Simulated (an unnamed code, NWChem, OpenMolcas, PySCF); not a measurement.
CH3AlF2: results and run times by method

CH3AlF2 (SMILES [CH3][Al]([F])[F]) has 7 atoms, and is taken here as neutral and with spin multiplicity 1. A run at the CCSD(T)/def2-SVPD level (114 basis functions) needed 47 s in the unnamed code, on 1 thread of an Arm Neoverse V1.

Neighbour distances: Al–F 1.64 Å, Al–C 1.93 Å, C–H 1.09 Å. Single points, run with the unnamed code. Settings: def2-SVPD (114 functions). Each run used 1 thread of an Arm Neoverse V1.

Method   Energy (hartree)  Correlation energy (hartree)  HOMO–LUMO gap (eV)  Wall time  Notes
PBE      −481.55904        –                             6.48                7.8 s
revPBE   −481.80724        –                             6.47                8.1 s
r²SCAN   −481.80929        –                             7.29                16 s
HF       −480.32681        –                             13.74               4.5 s
BHLYP    −481.85035        –                             10.41               11 s
PBE0     −481.58978        –                             8.61                9.6 s
ωB97M-V  −481.85761        –                             11.94               73 s
B2PLYP   −481.64573        –                             –                   15 s       8 frozen orbitals
MP2      −480.93652        −0.60971                      –                   4.8 s      8 frozen orbitals
RPA@PBE  −481.22342        −0.93356                      –                   15 s       8 frozen orbitals
CCSD(T)  −480.97270        −0.64589                      –                   47 s       8 frozen orbitals

With matching settings and hardware, B2PLYP took about 1.9 times as long as PBE, MP2 about 0.62 times and RPA@PBE about 1.9 times. A ratio under one can come from fewer iterations or a quieter host. No ratio to PBE is drawn for CCSD(T), since the runs differ in settings. MP2 gives 94 % of the correlation energy of CCSD(T).

The geometry is the same as above. Single points, run with PySCF 2.14.0.

Method    Basis                    Energy (hartree)  Correlation energy (hartree)  HOMO–LUMO gap (eV)  Dipole (D)  Hardware                   Notes
HF        def2-SVP (75 functions)  −480.30656        –                             15.04               2.28        1 thread, Arm Neoverse V2  also forces
B3LYP     6-31G* (66 functions)    −482.18147        –                             8.30                2.13        1 thread, Arm Neoverse V2  also forces
MP2       6-31G* (66 functions)    −481.08508        −0.52885                      –                   –           1 thread, Arm Neoverse V2  8 frozen orbitals; also forces
G₀W₀@PBE  def2-SVP (75 functions)  –                 –                             12.75               –           1 thread, Arm Neoverse V1

The GW gap is that between quasiparticle levels.

The geometry is the same as above. Single points, computed with OpenMolcas 26.06. Settings: def2-SVPD (114 functions). Hardware for each run: 1 thread of an AMD EPYC 7R43 (Zen 3).

Method   Energy (hartree)  Correlation energy (hartree)  HOMO–LUMO gap (eV)  Dipole (D)  Notes
PBE      −481.55904        –                             6.48                2.34        also forces
r²SCAN   −481.80931        –                             7.29                2.30        also forces
HF       −480.32681        –                             13.74               2.35        also forces
PBE0     −481.58978        –                             8.61                2.38        also forces
B2PLYP   −481.64573        –                             –                   –           8 frozen orbitals
MP2      −480.93652        −0.60971                      –                   –           8 frozen orbitals
CCSD(T)  −480.97270        −0.64589                      –                   –           8 frozen orbitals; Cholesky decomposition

The geometry is the same as above. Single points with forces, run with NWChem 7.3.0. Settings: def2-SVPD (114 functions). Each one ran with 1 thread of an Intel Xeon Platinum 8488C (Sapphire Rapids).

Method  Energy (hartree)  Correlation energy (hartree)  HOMO–LUMO gap (eV)  Dipole (D)  Notes
PBE     −481.55904        –                             6.48                2.34
HF      −480.32681        –                             13.74               2.35
PBE0    −481.58978        –                             –                   –
MP2     −480.93652        −0.60971                      –                   –           8 frozen orbitals

The CCSD(T)/def2-SVPD (unnamed code) run was launched with:
    dft run job.yaml --threads 1 --pin off --max-ram 3480MiB --events-out events.jsonl --progress --plain --runs-dir runs

Each time is the wall time of a single run on a shared host, where other jobs can slow it. The times of the unnamed code are those of a development build of December 2026. Unless noted, its times include a search for a lower state from other starts. Results belong to these settings; their convergence is not shown here.
